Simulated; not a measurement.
# What r²SCAN and PBE0 cost for C2H6AlNOS

C2H6AlNOS (SMILES C[S][Al]([NH2])[CH]=O) has 12 atoms, and is taken here as neutral and with spin multiplicity 1. A geometry optimisation at the PBE0-D4/cc-pVDZ level (122 basis functions) needed 60 s, on 2 threads of an AMD EPYC 9R45 (Zen 5).

Neighbour distances at the start include: Al–S 2.26 Å, C–S 1.82 Å, Al–N 2.00 Å, Al–C 1.94 Å. Geometry optimisations, computed with an electronic-structure code.

| Method | Basis | Energy (hartree) | Dipole (D) | Wall time | Hardware |
| --- | --- | --- | --- | --- | --- |
| r²SCAN-D4 | def2-SVP (122 functions) | −849.94602 | 2.32 | 1.9 min | 2 threads, Intel Xeon 6975P-C (Granite Rapids) |
| PBE0-D4 | cc-pVDZ (122 functions) | −849.99367 | 4.55 | 60 s | 2 threads, AMD EPYC 9R45 (Zen 5) |

No cost ratio is given, since the runs differ in hardware and settings.

The PBE0-D4/cc-pVDZ run was launched with `dft run input.yaml --threads 2 --pin off --max-ram 3072MiB --backend cpu --events-out ev --progress --plain --runs-dir out`.

Each time is the wall time of a single run on a host shared with other jobs, which makes it rough. The times of the program are those of a development build of December 2026. Unless noted, its times include a search for a lower state from other starts. The results hold for the settings shown, and need not be converged.
